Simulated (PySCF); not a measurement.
# C2H6Gd: results and run times by method

C2H6Gd has 9 atoms, and is taken here with a charge of +1 and with spin multiplicity 1. A run at the B3LYP level (91 basis functions) needed 5.1 s in PySCF, on 2 threads of an Arm Neoverse V2, building on an earlier run.

Neighbour distances: Gd–C 2.28 Å, C–H 1.11 Å. Single points with forces, computed with PySCF 2.14.0. Settings: Gd lcecp-1-SVP with ECP53, C def2-SVP, H def2-SVP (91 functions); density fitting; 7 f electrons in the core, outside the multiplicity; started from an earlier run. Each one ran with 2 threads of an Arm Neoverse V2.

| Method | Energy (hartree) | HOMO–LUMO gap (eV) | Wall time |
| --- | --- | --- | --- |
| BP86 | −115.45318 | 2.90 | 6.1 s |
| M06-L | −115.39119 | 3.64 | 8.7 s |
| B3LYP | −115.41174 | 4.03 | 5.1 s |
| TPSSh | −115.40587 | 3.68 | 8.2 s |

No ratio to BP86 is drawn for M06-L, B3LYP or TPSSh, because of a start from an earlier run.

The B3LYP run was launched with `OMP_NUM_THREADS=2 python run.py`.

Times are wall-clock times, each measured once on a host shared with other jobs, which makes it rough. Results belong to these settings; their convergence is not shown here.
